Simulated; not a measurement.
# How long does MP2 take for In4N4?

In4N4 has 8 atoms, and is taken here with a charge of −1 and with spin multiplicity 2. A run at the MP2/def2-SVPD level (208 basis functions) finished in 18 s, on 4 threads of an Arm Neoverse V2, building on an earlier run. Every run below took under a minute.

Neighbour distances: In–In 3.12 Å, In–N 2.32 to 2.53 Å, N–N 1.33 to 1.34 Å. Single points, computed with an electronic-structure code. Settings: unrestricted; no search from other starts. Each run used 4 threads of an Arm Neoverse V2.

| Method | Basis | Energy (hartree) | Correlation energy (hartree) | Wall time | Notes |
| --- | --- | --- | --- | --- | --- |
| PBE-D4 | def2-TZVPD (372 functions) | −979.54785 | – | 19 s | core potential; started from an earlier run |
| r²SCAN-D4 | def2-TZVPD (372 functions) | −979.91292 | – | 42 s | core potential; started from an earlier run |
| HF | STO-3G (128 functions) | −22946.23112 | – | 21 s |  |
| PBE0-D4 | def2-TZVPD (372 functions) | −979.49389 | – | 45 s | core potential; started from an earlier run |
| MP2 | def2-SVPD (208 functions) | −975.53066 | −1.06392 | 18 s | 20 frozen orbitals; core potential; started from an earlier run |

No ratio to PBE-D4/def2-TZVPD is drawn for r²SCAN-D4/def2-TZVPD, PBE0-D4/def2-TZVPD or MP2/def2-SVPD, because of different settings or a start from an earlier run. The highest filled level lies above zero in at least one run, where the extra charge is then held only by the finite basis. ⟨S²⟩ of the unrestricted determinant reaches 1.35, against 0.75 for a pure spin state.

The MP2/def2-SVPD run was launched with `dft run in.yaml --threads 4 --pin off --events-out ev --progress --plain --max-ram 6963MiB`.

Each time is the wall time of a single run on a host shared with other jobs, which makes it rough. The times of the program are those of a development build of December 2026. Results belong to these settings; their convergence is not shown here.
